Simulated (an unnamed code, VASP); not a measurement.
# OsAsTe at 2 levels of theory: results, times and hardware

The system is a crystal of composition OsAsTe. A relaxation of cell and atoms at the r²SCAN+rVV10 level (6 atoms, 6×6×6 k mesh) took 2.0 min in the unnamed code, on 2 threads of an Arm Neoverse V2.

Starting cell: 6 atoms, space group R-3m, edges of 7.270 Å, angles of 35.3°, 19.06 Å³ per atom. Relaxation of cell and atoms, computed with the unnamed code. Settings: plane waves to 500 eV with PAW; a 6×6×6 k mesh; no spin polarisation. r²SCAN+rVV10 took 2.0 min on 2 threads of an Arm Neoverse V2. Result: relaxed volume 19.41 Å³/atom, no gap.

Another cell: 6 atoms, space group C2/m, edges of 6.886, 7.481 and 6.886 Å, angles of 36.3°, 39.9° and 36.2°, 19.47 Å³ per atom. Single point with forces and stress, run with VASP 6.6.1. Settings: plane waves to 600 eV with PAW (As, Os, Te); a 6×6×6 k mesh; no spin polarisation; PBEsol with 1 MPI rank on an Intel Xeon. Result: no gap, pressure 0.4 GPa, largest force 0.042 eV/Å.

The r²SCAN+rVV10 run was launched with `dft run input.yaml --threads 2 --pin off --max-ram 2211MiB --backend cpu --events-out ev --progress --plain --runs-dir out`.

Times are wall-clock times, each measured once on a host shared with other jobs, which makes it rough. The unnamed code was a development build of December 2026, and later builds may differ in speed. The results hold for the settings shown, and need not be converged.
